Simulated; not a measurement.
# How long does PBE0 take for W2S4?

W2S4 has 6 atoms, and is taken here as neutral and with spin multiplicity 1. A run at the PBE0-D4/def2-TZVPD level (270 basis functions) took 16 s, on 4 threads of an Arm Neoverse V2.

Neighbour distances: W–W 2.34 Å, W–S 2.20 to 2.41 Å. Single points, run with an electronic-structure code. Settings: def2-TZVPD (270 functions); no search from other starts; core potential. Each run used 4 threads of an Arm Neoverse V2.

| Method | Energy (hartree) | HOMO–LUMO gap (eV) | Wall time | Notes |
| --- | --- | --- | --- | --- |
| PBE-D4 | −1726.64927 | – | 6.0 s | started from an earlier run |
| r²SCAN-D4 | −1727.17546 | 0.11 | 15 s | started from an earlier run |
| PBE0-D4 | −1726.62063 | 1.39 | 16 s |  |

No ratio to PBE-D4 is drawn for r²SCAN-D4 or PBE0-D4, because of different settings or a start from an earlier run.

The PBE0-D4 run was launched with `dft run in.yaml --threads 4 --pin off --events-out ev --progress --plain --max-ram 4787MiB`.

Each time is the wall time of a single run on a host shared with other jobs, which makes it rough. The program was a development build of December 2026, and later builds may differ in speed. Results belong to these settings; their convergence is not shown here.
